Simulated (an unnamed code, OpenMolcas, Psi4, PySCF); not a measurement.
The cost of calculations on CH2BCl2F

CH2BCl2F (SMILES FB(Cl)CCl) has 7 atoms, and is taken here as neutral and with spin multiplicity 1. A run at the CCSD(T)/def2-TZVPP level (205 basis functions) finished in 2.1 min in the unnamed code, on 2 threads of an Arm Neoverse V1.

Neighbour distances include: C–Cl 1.79 Å, B–Cl 1.75 Å, B–F 1.32 Å, B–C 1.57 Å. Single points, run with the unnamed code. Hardware for each run: 2 threads of an Arm Neoverse V1.

Method      Basis                       Energy (hartree)  Correlation energy (hartree)  HOMO–LUMO gap (eV)  Dipole (D)  Wall time  Notes
LDA         def2-TZVPP (205 functions)  −1080.35600       –                             4.73                –           1.6 s
BLYP-D4     def2-TZVPP (205 functions)  −1084.57304       –                             4.90                –           2.8 s
B97M-V      def2-TZVPP (205 functions)  −1084.34497       –                             5.70                –           13 s
r²SCAN-D4   def2-TZVPP (205 functions)  −1084.46604       –                             5.50                1.79        7.5 s      also forces
HSE06-D4    def2-TZVPP (205 functions)  −1084.10743       –                             6.50                –           4.5 s
PBE0-D4     def2-TZVPP (205 functions)  −1084.13107       –                             7.29                –           8.1 s
r²SCANh-D4  def2-TZVPP (205 functions)  −1084.45604       –                             6.38                –           8.5 s
B2PLYP      def2-TZVPP (205 functions)  −1084.23411       –                             –                   –           7.0 s      13 frozen orbitals
MP2         def2-QZVPP (371 functions)  −1083.35986       −0.96836                      –                   –           22 s       13 frozen orbitals
RPA@PBE     def2-TZVPP (205 functions)  −1083.72539       −1.42291                      –                   –           6.5 s      13 frozen orbitals
CCSD(T)     def2-TZVPP (205 functions)  −1083.32728       −0.96828                      –                   –           2.1 min    13 frozen orbitals

At the same numerical settings on the same kind of machine, B2PLYP/def2-TZVPP took about 4.4 times as long as LDA/def2-TZVPP, RPA@PBE/def2-TZVPP about 4.0 times and CCSD(T)/def2-TZVPP about 78 times. No ratio to LDA/def2-TZVPP is drawn for r²SCAN-D4/def2-TZVPP or MP2/def2-QZVPP, since the runs differ in settings.

Neighbour distances include: C–Cl 1.79 Å, B–Cl 1.75 Å, B–F 1.32 Å, B–C 1.57 Å. Single points, computed with Psi4 1.11. Settings: 6-31G* (82 functions).

Method   Energy (hartree)  Correlation energy (hartree)  HOMO–LUMO gap (eV)  Dipole (D)  Hardware                                             Notes
SVWN5    −1080.21210       –                             4.85                1.82        1 thread, Intel Xeon Platinum 8259CL (Cascade Lake)  also forces
TPSS     −1084.52018       –                             5.27                1.85        1 thread, Intel Xeon Platinum 8259CL (Cascade Lake)  also forces
HF       −1082.22297       –                             14.87               2.18        1 thread, Intel Xeon 6975P-C (Granite Rapids)        also forces
PBE0     −1083.98505       –                             7.44                1.91        1 thread, Intel Xeon Platinum 8259CL (Cascade Lake)  also forces
B2PLYP   −1084.01224       –                             –                   –           1 thread, AMD EPYC 7R43 (Zen 3)                      13 frozen orbitals; density fitting for correlation
MP2      −1082.84968       −0.62671                      –                   –           1 thread, Intel Xeon 6975P-C (Granite Rapids)        13 frozen orbitals
MP3      −1082.88236       −0.65939                      –                   –           1 thread, AMD EPYC 9R45 (Zen 5)                      13 frozen orbitals
CCSD(T)  −1082.90759       −0.68461                      –                   –           1 thread, AMD EPYC 9R45 (Zen 5)                      13 frozen orbitals

MP2 gives 92 % of the correlation energy of CCSD(T).

The geometry is the same as just above. Single points, computed with OpenMolcas 26.06. Settings: 6-31G* (82 functions). Each one ran with 1 thread of an Arm Neoverse V1.

Method   Energy (hartree)  Correlation energy (hartree)  HOMO–LUMO gap (eV)  Dipole (D)  Notes
PBE      −1083.89268       –                             5.00                1.79        also forces
r²SCAN   −1084.32076       –                             5.61                1.91        also forces
HF       −1082.22297       –                             14.87               2.18        also forces
PBE0     −1083.98505       –                             7.44                1.91        also forces
B2PLYP   −1084.01211       –                             –                   –           13 frozen orbitals
MP2      −1082.84968       −0.62671                      –                   –           13 frozen orbitals
CCSD(T)  −1082.90758       −0.68461                      –                   –           13 frozen orbitals

MP2 gives 92 % of the correlation energy of CCSD(T).

Neighbour distances include: C–Cl 1.79 Å, B–Cl 1.75 Å, B–F 1.32 Å, B–C 1.57 Å. Single points, computed with PySCF 2.14.0. Settings: def2-TZVPP (205 functions). Each run used 1 thread of an Arm Neoverse V2.

Method     Energy (hartree)  Correlation energy (hartree)  HOMO–LUMO gap (eV)  Dipole (D)  Notes
PBE-D4     −1084.04727       –                             4.89                1.68
r²SCAN-D4  −1084.46603       –                             5.50                1.79
B3LYP-D4   −1084.64945       –                             6.82                1.78
MP2        −1083.24696       −0.88797                      –                   –           13 frozen orbitals

No ratio to PBE-D4 is drawn for r²SCAN-D4, B3LYP-D4 or MP2, since the runs differ in settings.

The CCSD(T)/def2-TZVPP run was launched with:
    dft run in.yaml --threads 2 --pin off --events-out ev --progress --plain --max-ram 4352MiB

Times are wall-clock times, each measured once on a host shared with other jobs, which makes it rough. The times of the unnamed code are those of a development build of December 2026. Unless noted, its times include a search for a lower state from other starts. The results hold for the settings shown, and need not be converged.
